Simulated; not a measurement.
# CB8: results and run times by method

CB8 has 9 atoms, and is taken here with a charge of −1 and with spin multiplicity 2. A run at the B3LYP-D4/def2-TZVPD level (333 basis functions) finished in 9.5 s, on one NVIDIA H100 GPU and 2 threads of an AMD EPYC 7R13 (Zen 3), building on an earlier run. Every run below took under ten seconds.

Neighbour distances: B–C 1.40 to 1.73 Å, B–B 1.52 to 2.09 Å. Single points, run with an electronic-structure code. Settings: def2-TZVPD (333 functions); unrestricted; no search from other starts. Each one ran with one NVIDIA H100 GPU and 2 threads of an AMD EPYC 7R13 (Zen 3).
- PBE-D4 (started from an earlier run): 8.0 s; energy −236.43866 hartree
- B3LYP-D4 (started from an earlier run): 9.5 s; energy −236.79970 hartree
- PBE0-D4: 9.5 s; energy −236.45715 hartree

No ratio to PBE-D4 is drawn for B3LYP-D4 or PBE0-D4, because of different settings or a start from an earlier run. The highest filled level lies above zero in at least one run, where the extra charge is then held only by the finite basis.

The B3LYP-D4 run was launched with `dft run in.yaml --threads 2 --pin off --events-out ev --progress --plain --max-ram 32768MiB --backend cuda --devices 0, --max-vram 18GiB`.

Each time is the wall time of a single run on a host shared with other jobs, which makes it rough. Other jobs may have used the GPU too. The program was a development build of December 2026, and later builds may differ in speed. The results hold for the settings shown, and need not be converged.
